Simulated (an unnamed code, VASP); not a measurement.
# How long does HSE06 take for Zr2S3?

The system is a crystal of composition Zr2S3. A run at the HSE06 level (10 atoms, 2×2×2 k mesh) took 16 min in VASP, with 1 MPI rank on an Intel Xeon Platinum 8375C (Ice Lake).

Starting cell: 10 atoms, space group R-3c, edges of 6.763 Å, angles of 55.3°, 19.47 Å³ per atom. Relaxation of cell and atoms, computed with the unnamed code. Settings: plane waves to 420 eV with PAW; a 3×3×3 k mesh; no spin polarisation; PBE. Result: relaxed volume 21.33 Å³/atom, no gap.

Another cell: 10 atoms, space group R-3c, edges of 6.452, 6.452 and 6.889 Å, angles of 62.1°, 117.9° and 120°, 20.89 Å³ per atom. Single point with forces and stress, computed with VASP 6.6.1. Settings: plane waves to 400 eV with PAW (S, Zr_sv); a 2×2×2 k mesh; no spin polarisation. HSE06 (PRECFOCK = Fast) took 16 min with 1 MPI rank on an Intel Xeon Platinum 8375C (Ice Lake). Result: no gap, pressure 0.5 GPa, largest force 0.874 eV/Å.

The forces show that the atoms are well away from equilibrium. The time of HSE06 includes a first step with PBE, which took 37 s.

Each step of the HSE06 run was launched with `mpirun -np 1 vasp_std > vasp.out`.

Each time is the wall time of a single run on a host shared with other jobs, which makes it rough. The 2×2×2 mesh is coarse, and a denser one would cost more. The results hold for the settings shown, and need not be converged.
